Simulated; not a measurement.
# How long does CCSD(T) take for SnSiH4O?

SnSiH4O has 7 atoms, and is taken here as neutral and with spin multiplicity 1. A run at the CCSD(T)/def2-TZVPP level (179 basis functions) took 3.9 min, on 2 threads of an Intel Xeon Platinum 8175M (Skylake).

Neighbour distances: Sn–O 2.31 Å, Si–O 1.70 Å, Si–H 1.48 to 1.50 Å, O–H 0.96 Å. Single points, run with an electronic-structure code. Settings: def2-TZVPP (179 functions); core potential. Each run used 2 threads of an Intel Xeon Platinum 8175M (Skylake).

| Method | Energy (hartree) | Correlation energy (hartree) | HOMO–LUMO gap (eV) | Wall time | Notes |
| --- | --- | --- | --- | --- | --- |
| PBE-D4 | −581.19960 | – | – | 7.0 s |  |
| r²SCAN-D4 | −581.44477 | – | – | 10 s |  |
| B3LYP-D4 | −581.54737 | – | – | 9.0 s |  |
| PBE0-D4 | −581.23632 | – | 1.31 | 9.5 s |  |
| ωB97M-V | −581.33665 | – | – | 39 s |  |
| CCSD(T) | −580.21464 | −0.71347 | – | 3.9 min | 10 frozen orbitals |

With matching settings and hardware, r²SCAN-D4 took about 1.4 times as long as PBE-D4, ωB97M-V about 5.5 times and CCSD(T) about 33 times.

The CCSD(T) run was launched with `dft run in.yaml --threads 2 --pin off --events-out ev --progress --plain --max-ram 4352MiB`.

Each time is the wall time of a single run on a shared host, where other jobs can slow it. The program was a development build of December 2026, and later builds may differ in speed. Unless noted, its times include a search for a lower state from other starts. Results belong to these settings; their convergence is not shown here.
